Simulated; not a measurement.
# Timings for AlSiPH6O: BHLYP and MP2

AlSiPH6O has 10 atoms, and is taken here with a charge of −1 and with spin multiplicity 2. A run at the MP2/cc-pVDZ level (98 basis functions) took 4.0 s, on 2 threads of an Arm Neoverse V1. Every run below took under ten seconds.

Neighbour distances include: Si–P 2.26 Å, Al–P 2.48 Å, P–O 1.63 Å, Al–O 1.77 Å. Single points with forces, computed with an electronic-structure code. Settings: unrestricted. Hardware for each run: 2 threads of an Arm Neoverse V1.

| Method | Basis | Energy (hartree) | Correlation energy (hartree) | Wall time | Notes |
| --- | --- | --- | --- | --- | --- |
| BHLYP | 6-31G (60 functions) | −951.85910 | – | 3.3 s |  |
| MP2 | cc-pVDZ (98 functions) | −950.40587 | −0.49252 | 4.0 s | 16 frozen orbitals; density fitting |

No ratio is drawn from the two times, since the runs differ in settings.

The MP2/cc-pVDZ run was launched with `dft run in.yaml --threads 2 --pin off --events-out ev --progress --plain --max-ram 4352MiB`.

Each time is the wall time of a single run on a host shared with other jobs, which makes it rough. The times of the program are those of a development build of December 2026. Unless noted, its times include a search for a lower state from other starts. The results hold for the settings shown, and need not be converged.
